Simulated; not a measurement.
# The cost of calculations on C3H8AlGa

C3H8AlGa has 13 atoms, and is taken here as neutral and with spin multiplicity 1. A run at the r²SCAN-D4/def2-SVP level (132 basis functions) finished in 3.3 s, on 2 threads of an Arm Neoverse V1. Every run below took under ten seconds.

Neighbour distances include: Ga–C 2.36 Å, Al–C 2.32 Å, C–C 1.40 Å, Al–H 1.57 to 1.58 Å. Single points, computed with an electronic-structure code. Each one ran with 2 threads of an Arm Neoverse V1.

| Method | Basis | Energy (hartree) | Wall time | Notes |
| --- | --- | --- | --- | --- |
| r²SCAN-D4 | def2-SVP (132 functions) | −2285.83209 | 3.3 s | no search from other starts |
| HF | STO-3G (50 functions) | −2256.58116 | 1.3 s |  |

No cost ratio is given, since the runs differ in settings.

The r²SCAN-D4/def2-SVP run was launched with `dft run input.yaml --threads 2 --pin off --max-ram 4350MiB --events-out events.jsonl --progress --plain --runs-dir runs`.

Each time is the wall time of a single run on a host shared with other jobs, which makes it rough. The program was a development build of December 2026, and later builds may differ in speed. Unless noted, its times include a search for a lower state from other starts. The results hold for the settings shown, and need not be converged.
